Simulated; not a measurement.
# What HF and r²SCAN cost for InAlSiH4

InAlSiH4 has 7 atoms, and is taken here as neutral and with spin multiplicity 3, which need not be its ground state. A run at the r²SCAN-D4/def2-SVP level (82 basis functions) took 3.9 s, on 1 thread of an Intel Xeon 6975P-C (Granite Rapids).

Neighbour distances include: In–Si 2.81 Å, In–Al 3.11 Å, Al–Si 2.50 Å, In–H 2.04 Å. Single points, run with an electronic-structure code. Settings: unrestricted. Hardware for each run: 1 thread of an Intel Xeon 6975P-C (Granite Rapids).

| Method | Basis | Energy (hartree) | Wall time | Notes |
| --- | --- | --- | --- | --- |
| r²SCAN-D4 | def2-SVP (82 functions) | −724.17846 | 3.9 s | no search from other starts; core potential |
| HF | STO-3G (49 functions) | −6209.62009 | 3.3 s |  |

No cost ratio is given, since the runs differ in settings.

The r²SCAN-D4/def2-SVP run was launched with `dft run input.yaml --threads 1 --pin off --max-ram 2610MiB --events-out events.jsonl --progress --plain --runs-dir runs`.

Each time is the wall time of a single run on a host shared with other jobs, which makes it rough. The times of the program are those of a development build of December 2026. Unless noted, its times include a search for a lower state from other starts. The results hold for the settings shown, and need not be converged.
